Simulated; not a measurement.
# Timings for C6H5NO2: r²SCAN, CCSD(T) and more

C6H5NO2 (SMILES C#CC(=O)NC=CC=O) has 14 atoms, and is taken here as neutral and with spin multiplicity 1. A run at the CCSD(T)/def2-SVP level (151 basis functions) finished in 2.5 min, on 2 threads of an Intel Xeon at 2.5 GHz (Skylake/Cascade Lake). Every run below took under five minutes.

Neighbour distances include: C–O 1.21 to 1.23 Å, C–N 1.37 to 1.39 Å, C–C 1.21 to 1.46 Å, N–H 1.03 Å. Single points, run with an electronic-structure code. Each one ran with 2 threads of an Intel Xeon at 2.5 GHz (Skylake/Cascade Lake).

| Method | Basis | Energy (hartree) | Correlation energy (hartree) | Wall time | Notes |
| --- | --- | --- | --- | --- | --- |
| MP2 | def2-TZVPP (349 functions) | −435.96841 | −1.58162 | 61 s | 9 frozen orbitals |
| CCSD(T) | def2-SVP (151 functions) | −435.26571 | −1.37886 | 2.5 min | 9 frozen orbitals |

No cost ratio is given, since the runs differ in settings.

Another geometry was used too. Neighbour distances include: C–O 1.21 Å, C–N 1.37 to 1.38 Å, C–C 1.20 to 1.45 Å, N–H 1.01 Å. Single point, run with an electronic-structure code. Settings: def2-SVP (151 functions); no search from other starts. r²SCAN-D4 took 6.9 s on 2 threads of an Intel Xeon at 2.5 GHz (Skylake/Cascade Lake). Result: energy −436.19772 hartree, HOMO–LUMO gap 2.90 eV.

The CCSD(T)/def2-SVP run was launched with `dft run input.yaml --threads 2 --pin off --max-ram 5220MiB --events-out events.jsonl --progress --plain --runs-dir runs`.

Times are wall-clock times, each measured once on a shared host, where other jobs can slow it. The program was a development build of December 2026, and later builds may differ in speed. Unless noted, its times include a search for a lower state from other starts. The results hold for the settings shown, and need not be converged.
